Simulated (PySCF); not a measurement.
# Timings for C6H12N2: OPBE, PBE0 and more

C6H12N2 (SMILES NC1CC2CNCC12) has 20 atoms, and is taken here as neutral and with spin multiplicity 1. An NMR calculation at the PBE0/pcSseg-1 level (196 basis functions) finished in 76 s in PySCF, on 1 thread of an Arm Neoverse N1.

Neighbour distances: C–N 1.45 to 1.46 Å, C–C 1.54 to 1.55 Å, N–H 1.01 to 1.02 Å, C–H 1.09 to 1.10 Å. NMR calculations, computed with PySCF 2.14.0 (with in-house routines). Settings: pcSseg-1 (196 functions); density fitting. Each run used 1 thread of an Arm Neoverse N1.

| Method | Mean C shielding (ppm) | Mean H shielding (ppm) | HOMO–LUMO gap (eV) | Wall time | Notes |
| --- | --- | --- | --- | --- | --- |
| OPBE | 142.2 | 29.45 | 5.17 | 81 s |  |
| LC-ωPBE | 148.0 | 29.70 | 12.28 | 96 s |  |
| PBE0 | 141.5 | 29.56 | 7.31 | 76 s | also field gradients and fields on a grid |

On like hardware and at like settings, LC-ωPBE took about 1.2 times as long as OPBE. No ratio to OPBE is drawn for PBE0, since the runs differ in settings.

Each time is the wall time of a single run on a host shared with other jobs, which makes it rough. The results hold for the settings shown, and need not be converged.
